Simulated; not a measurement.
# What PBE and MP2 cost for Zr4O8

Zr4O8 has 12 atoms, and is taken here with a charge of −1 and with spin multiplicity 2. A run at the MP2/def2-SVPD level (320 basis functions) finished in 2.4 min, on 4 threads of an Intel Xeon at 2.5 GHz, building on an earlier run.

Neighbour distances: Zr–Zr 3.32 to 3.63 Å, Zr–O 1.79 to 2.09 Å, O–O 1.51 Å. Single points, computed with an electronic-structure code. Settings: unrestricted; no search from other starts; core potential; started from an earlier run. Each one ran with 4 threads of an Intel Xeon at 2.5 GHz.
- PBE-D4 (def2-SVP, 236 functions; also forces): 37 s; energy −789.66237 hartree
- r²SCAN-D4 (def2-SVP, 236 functions): 3.0 min; energy −789.97678 hartree
- B3LYP-D4 (def2-SVP, 236 functions): 62 s; energy −790.23082 hartree
- PBE0-D4 (def2-SVP, 236 functions): 79 s; energy −789.47060 hartree
- MP2 (def2-SVPD, 320 functions; 8 frozen orbitals): 2.4 min; energy −787.78187 hartree, correlation energy −2.68209 hartree

No ratio to PBE-D4/def2-SVP is drawn for the higher levels, since the runs differ in settings. ⟨S²⟩ of the unrestricted determinant reaches 1.38, against 0.75 for a pure spin state.

The MP2/def2-SVPD run was launched with `dft run in.yaml --threads 4 --pin off --events-out ev --progress --plain --max-ram 6963MiB`.

Each time is the wall time of a single run on a shared host, where other jobs can slow it. The program was a development build of December 2026, and later builds may differ in speed. Results belong to these settings; their convergence is not shown here.
